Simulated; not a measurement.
# Timings for C4H15GaN2OSi: PBE, CCSD(T) and more

C4H15GaN2OSi has 24 atoms, and is taken here as neutral and with spin multiplicity 1. A run at the CCSD(T)/def2-TZVPP level needed 44 s, on one NVIDIA H100 GPU and 4 threads of an AMD EPYC 7R13 (Zen 3). Every run below took under a minute.

Neighbour distances include: Ga–O 1.79 Å, Ga–N 1.81 to 1.82 Å, Si–O 1.64 Å, C–N 1.44 Å. Single points, run with an electronic-structure code. Settings: def2-TZVPP. Each run used one NVIDIA H100 GPU and 4 threads of an AMD EPYC 7R13 (Zen 3).

| Method | Energy (hartree) | Dipole (D) | Wall time | Notes |
| --- | --- | --- | --- | --- |
| LDA | −2553.60371 | 2.10 | 4.0 s | also forces |
| PBE-D4 | −2559.88202 | 2.08 | 2.6 s | also forces |
| B97M-V | −2560.26875 | 2.14 | 4.7 s | also forces |
| r²SCAN-D4 | −2560.52175 | 2.09 | 3.5 s | also forces |
| B3LYP-D4 | −2560.87286 | 2.04 | 4.6 s | also forces |
| PBE0-D4 | −2559.98562 | 2.03 | 5.0 s | also forces |
| ωB97M-V | −2560.46324 | 2.03 | 5.2 s | also forces |
| PBE-QIDH | −2559.50783 | – | 4.2 s |  |
| MP2 | −2558.09636 | – | 4.2 s |  |
| CCSD(T) | −2558.23648 | – | 44 s |  |

No ratio to PBE-D4 is drawn for the higher levels, because of different settings or a GPU on a shared host.

Times are wall-clock times, each measured once on a host shared with other jobs, which makes it rough. Other jobs may have used the GPU too. The program was a development build of December 2026, and later builds may differ in speed. Unless noted, its times include a search for a lower state from other starts. Results belong to these settings; their convergence is not shown here.
